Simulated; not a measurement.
# How long does CCSD(T) take for C2H9FGeN2?

C2H9FGeN2 (SMILES CN[CH2][GeH]([NH2])[F]) has 15 atoms, and is taken here as neutral and with spin multiplicity 1. A run at the CCSD(T)/def2-SVP level (147 basis functions) finished in 41 s, on 4 threads of an Arm Neoverse V1.

Neighbour distances include: Ge–F 1.78 Å, Ge–N 1.83 Å, Ge–C 1.98 Å, C–N 1.45 to 1.46 Å. Single points, computed with an electronic-structure code. Each one ran with 4 threads of an Arm Neoverse V1.

| Method | Basis | Energy (hartree) | Correlation energy (hartree) | Wall time | Notes |
| --- | --- | --- | --- | --- | --- |
| MP2 | def2-TZVPP (329 functions) | −2366.13261 | −1.28828 | 9.0 s | 14 frozen orbitals |
| CCSD(T) | def2-SVP (147 functions) | −2365.35308 | −1.12238 | 41 s | 14 frozen orbitals |

No cost ratio is given, since the runs differ in settings.

Another geometry was used too. Neighbour distances include: Ge–F 1.77 Å, Ge–N 1.82 Å, Ge–C 2.07 Å, C–N 1.42 to 1.45 Å. Single point, computed with an electronic-structure code. Settings: def2-SVP (147 functions); no search from other starts. r²SCAN-D4 took 2.3 s on 4 threads of an Arm Neoverse V1. Result: energy −2367.36845 hartree.

The CCSD(T)/def2-SVP run was launched with `dft run input.yaml --threads 4 --pin off --max-ram 7830MiB --events-out events.jsonl --progress --plain --runs-dir runs`.

Times are wall-clock times, each measured once on a host shared with other jobs, which makes it rough. The program was a development build of December 2026, and later builds may differ in speed. Unless noted, its times include a search for a lower state from other starts. The results hold for the settings shown, and need not be converged.
